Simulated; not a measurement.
# Timings for C2H4ClFSi: PBE, CCSD(T) and more

C2H4ClFSi (SMILES FC(Cl)=C[SiH3]) has 9 atoms, and is taken here as neutral and with spin multiplicity 1. A run at the CCSD(T)/def2-TZVPP level (233 basis functions) needed 78 s, on 4 threads of an Arm Neoverse V2.

Neighbour distances include: C–Cl 1.71 Å, Si–C 1.86 Å, C–F 1.33 Å, C–C 1.32 Å. Single points, computed with an electronic-structure code. Each one ran with 4 threads of an Arm Neoverse V2.

| Method | Basis | Energy (hartree) | Correlation energy (hartree) | HOMO–LUMO gap (eV) | Dipole (D) | Wall time | Notes |
| --- | --- | --- | --- | --- | --- | --- | --- |
| PBE-D4 | def2-TZVPP (233 functions) | −927.69141 | – | 4.80 | 0.86 | 1.8 s | also forces |
| r²SCAN-D4 | def2-TZVPP (233 functions) | −928.07702 | – | 5.22 | 0.91 | 3.4 s | also forces |
| PBE0-D4 | def2-TZVPP (233 functions) | −927.76082 | – | 6.92 | – | 2.1 s |  |
| ωB97M-V | def2-TZVPP (233 functions) | −928.11432 | – | 11.16 | 0.99 | 8.0 s | also forces |
| ωB97X-V | def2-TZVPP (233 functions) | −928.04874 | – | 11.39 | – | 5.5 s |  |
| B2PLYP | def2-TZVPP (233 functions) | −927.84412 | – | – | – | 4.1 s | 13 frozen orbitals |
| MP2 | def2-QZVPP (431 functions) | −926.98046 | −0.95230 | – | – | 14 s | 13 frozen orbitals |
| CCSD(T) | def2-TZVPP (233 functions) | −926.96095 | −0.96220 | – | – | 78 s | 13 frozen orbitals |

At the same numerical settings on the same kind of machine, r²SCAN-D4/def2-TZVPP took about 1.9 times as long as PBE-D4/def2-TZVPP, and ωB97M-V/def2-TZVPP about 4.5 times. No ratio to PBE-D4/def2-TZVPP is drawn for the other higher levels, since the runs differ in settings.

The CCSD(T)/def2-TZVPP run was launched with `dft run in.yaml --threads 4 --pin off --events-out ev --progress --plain --max-ram 10444MiB`.

Each time is the wall time of a single run on a shared host, where other jobs can slow it. The program was a development build of December 2026, and later builds may differ in speed. Unless noted, its times include a search for a lower state from other starts. The results hold for the settings shown, and need not be converged.
